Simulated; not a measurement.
# C5H6N2Si: results and run times by method

C5H6N2Si (SMILES C#Cc1ccnn1[SiH3]) has 14 atoms, and is taken here as neutral and with spin multiplicity 1. A run at the CCSD(T)/def2-SVP level (146 basis functions) took 83 s, on 2 threads of an Intel Xeon at 2.5 GHz (Skylake/Cascade Lake).

Neighbour distances include: Si–N 1.80 Å, N–N 1.36 Å, C–N 1.34 to 1.39 Å, C–C 1.23 to 1.42 Å. Single points, computed with an electronic-structure code. Each one ran with 2 threads of an Intel Xeon at 2.5 GHz (Skylake/Cascade Lake).

| Method | Basis | Energy (hartree) | Correlation energy (hartree) | Wall time | Notes |
| --- | --- | --- | --- | --- | --- |
| MP2 | def2-TZVPP (343 functions) | −592.00448 | −1.30580 | 45 s | 12 frozen orbitals |
| CCSD(T) | def2-SVP (146 functions) | −591.42157 | −1.16345 | 83 s | 12 frozen orbitals |

No ratio is drawn from the two times, since the runs differ in settings.

Another geometry was used too. Neighbour distances include: Si–N 1.76 Å, N–N 1.34 Å, C–N 1.31 to 1.36 Å, C–C 1.20 to 1.40 Å. Single point, computed with an electronic-structure code. Settings: def2-SVP (146 functions); no search from other starts. r²SCAN-D4 took 5.4 s on 2 threads of an Intel Xeon at 2.5 GHz (Skylake/Cascade Lake). Result: energy −592.54170 hartree, HOMO–LUMO gap 4.51 eV.

The CCSD(T)/def2-SVP run was launched with `dft run input.yaml --threads 2 --pin off --max-ram 5220MiB --events-out events.jsonl --progress --plain --runs-dir runs`.

Each time is the wall time of a single run on a shared host, where other jobs can slow it. The times of the program are those of a development build of December 2026. Unless noted, its times include a search for a lower state from other starts. The results hold for the settings shown, and need not be converged.
